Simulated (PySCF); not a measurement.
What HF and CCSD(T) cost for SiNH3

SiNH3 has 5 atoms, and is taken here with a charge of +1 and with spin multiplicity 4, which need not be its ground state. A run at the CCSD(T)/ma-def2-TZVP level (94 basis functions) took 38 s in PySCF, on 1 thread of an Intel Xeon at 2.8 GHz. Every run below took under a minute.

Neighbour distances: Si–N 1.80 Å, Si–H 1.49 Å. Single points, run with PySCF 2.14.0 (with in-house routines). Settings: ma-def2-TZVP (94 functions); unrestricted. Each run used 1 thread of an Intel Xeon at 2.8 GHz.

Method        Energy (hartree)  Correlation energy (hartree)  Wall time  Notes
HF            −344.74392        –                             0.56 s     density fitting
ωB97X-D3(BJ)  −345.58263        –                             2.3 s      density fitting
MP2           −344.94372        −0.19978                      1.8 s      6 frozen orbitals
CCSD(T)       −344.99344        −0.24950                      38 s       6 frozen orbitals

No ratio to HF is drawn for ωB97X-D3(BJ), MP2 or CCSD(T), because of different settings or a very short run. MP2 gives 80 % of the correlation energy of CCSD(T).

Times are wall-clock times, each measured once on a host shared with other jobs, which makes it rough. The results hold for the settings shown, and need not be converged.
